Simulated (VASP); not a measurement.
Timings for NpSe: PBE and r²SCAN

The system is a crystal of composition NpSe. A run at the r²SCAN level (2 atoms, 10×10×10 k mesh) took 21 min in VASP, with 1 MPI rank on an AMD EPYC 7R13 (Zen 3).

Cell: 2 atoms, space group Fm-3m, edges of 4.121 Å, angles of 60°, 24.75 Å³ per atom. Single points, run with VASP 6.6.1. Settings: a 10×10×10 k mesh.

Method  Basis                 Gap (eV)  Pressure (GPa)  Net moment (μB)  Wall time  Hardware                                         Notes
PBE     PAW (Np, Se), 500 eV  none      −9.4            –                28 s       1 MPI rank, Intel Xeon 6975P-C (Granite Rapids)  no spin polarisation
r²SCAN  PAW (Np, Se), 800 eV  none      0.9             4.33             21 min     1 MPI rank, AMD EPYC 7R13 (Zen 3)                spin-polarised; also populations and fields on a grid

No cost ratio is given, since the runs differ in hardware and settings. The time of r²SCAN includes a first step with PBE, which took 5.4 min. A busy host probably lengthened the run of r²SCAN.

Each step of the r²SCAN run was launched with:
    mpirun -np 1 vasp_std > vasp.out

Times are wall-clock times, each measured once on a host shared with other jobs, which makes it rough. Some runs may not have reached the lowest state. Results belong to these settings; their convergence is not shown here.
